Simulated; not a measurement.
# Timings for B2Cl6: HF and r²SCAN

B2Cl6 has 8 atoms, and is taken here as neutral and with spin multiplicity 1. A run at the r²SCAN-D4/def2-SVP level (136 basis functions) took 5.1 s, on 2 threads of an Arm Neoverse V1. Every run below took under ten seconds.

Neighbour distances: Cl–Cl 2.40 Å, B–Cl 1.65 to 1.80 Å, B–B 2.06 Å. Single points, computed with an electronic-structure code. Each run used 2 threads of an Arm Neoverse V1.

| Method | Basis | Energy (hartree) | HOMO–LUMO gap (eV) | Wall time | Notes |
| --- | --- | --- | --- | --- | --- |
| r²SCAN-D4 | def2-SVP (136 functions) | −2809.88799 | 1.35 | 5.1 s | no search from other starts |
| HF | STO-3G (64 functions) | −2776.17346 | – | 1.2 s |  |

No cost ratio is given, since the runs differ in settings.

The r²SCAN-D4/def2-SVP run was launched with `dft run input.yaml --threads 2 --pin off --max-ram 6090MiB --events-out events.jsonl --progress --plain --runs-dir runs`.

Each time is the wall time of a single run on a host shared with other jobs, which makes it rough. The program was a development build of December 2026, and later builds may differ in speed. Unless noted, its times include a search for a lower state from other starts. The results hold for the settings shown, and need not be converged.
